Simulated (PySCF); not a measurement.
# How long does PBE0 take for C5H10O2?

C5H10O2 (SMILES CCCCOC=O) has 17 atoms, and is taken here as neutral and with spin multiplicity 1. An NMR calculation at the PBE0/def2-SVPD level (226 basis functions) took 27 s in PySCF, on 1 thread of an Arm Neoverse V2. Every run below took under a minute.

Neighbour distances: C–O 1.20 to 1.43 Å, C–C 1.52 to 1.53 Å, C–H 1.09 to 1.10 Å. NMR calculations with field gradients, computed with PySCF 2.14.0 (with in-house routines). Settings: density fitting. Hardware for each run: 1 thread of an Arm Neoverse V2.

| Method | Basis | Mean C shielding (ppm) | Mean H shielding (ppm) | HOMO–LUMO gap (eV) | Wall time | Notes |
| --- | --- | --- | --- | --- | --- | --- |
| BP86 | pcSseg-1 (169 functions) | 120.3 | 29.08 | 5.64 | 29 s | also fields on a grid |
| PBE0 | def2-SVPD (226 functions) | 136.2 | 29.27 | 8.38 | 27 s |  |

No ratio is drawn from the two times, since the runs differ in settings.

Each time is the wall time of a single run on a shared host, where other jobs can slow it. Results belong to these settings; their convergence is not shown here.
